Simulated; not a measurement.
# Timings for Hf4N2O: PBE and r²SCAN

The system is a crystal of composition Hf4N2O. A run at the r²SCAN level (7 atoms, 12×12×4 k mesh) took 90 s, on 1 thread of an Arm Neoverse V1. Every run below took under five minutes.

Cell: 7 atoms, space group P-3m1, edges of 3.179, 3.179 and 10.796 Å, angles of 90°, 90° and 120°, 13.50 Å³ per atom. Single points with forces and stress, run with an electronic-structure code. Settings: no spin polarisation. Each run used 1 thread of an Arm Neoverse V1.

| Method | Basis | k mesh | Gap (eV) | Pressure (GPa) | Largest force (eV/Å) | Wall time |
| --- | --- | --- | --- | --- | --- | --- |
| PBE | PAW, 420 eV | 6×6×2 | none | 0.0 | 0.066 | 7.5 s |
| r²SCAN | PAW, 500 eV | 12×12×4 | none | −3.5 | 0.078 | 90 s |

No cost ratio is given, since the runs differ in settings.

The r²SCAN run was launched with `dft run input.yaml --threads 1 --pin off --max-ram 2560MiB --backend cpu --events-out ev --progress --plain --runs-dir out`.

Each time is the wall time of a single run on a shared host, where other jobs can slow it. The program was a development build of December 2026, and later builds may differ in speed. The results hold for the settings shown, and need not be converged.
